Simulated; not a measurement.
# The cost of calculations on CuPBrF3

CuPBrF3 (SMILES F[P+](F)(F)[Cu-][Br]) has 6 atoms, and is taken here as neutral and with spin multiplicity 3, which need not be its ground state. A run at the PBE0/def2-SVPD level (168 basis functions) finished in 3.8 min, on 2 threads of an Arm Neoverse V1. Every run below took under five minutes.

Neighbour distances: Cu–Br 2.21 Å, Cu–P 2.14 Å, P–F 1.57 Å. Single point, computed with an electronic-structure code. Settings: def2-SVPD (168 functions); unrestricted. PBE0 took 3.8 min on 2 threads of an Arm Neoverse V1. Result: energy −4853.76116 hartree.

Another geometry was used too. Neighbour distances: Cu–Br 2.21 Å, Cu–P 2.19 Å, P–F 1.58 Å. Single point, run with an electronic-structure code. Settings: def2-SVP (123 functions); unrestricted; no search from other starts. r²SCAN-D4 took 21 s on 2 threads of an Arm Neoverse V1. Result: energy −4854.50661 hartree.

The PBE0/def2-SVPD run was launched with `dft run input.yaml --threads 2 --pin off --max-ram 5220MiB --events-out events.jsonl --progress --plain --runs-dir runs`.

Each time is the wall time of a single run on a shared host, where other jobs can slow it. The times of the program are those of a development build of December 2026. Unless noted, its times include a search for a lower state from other starts. The results hold for the settings shown, and need not be converged.
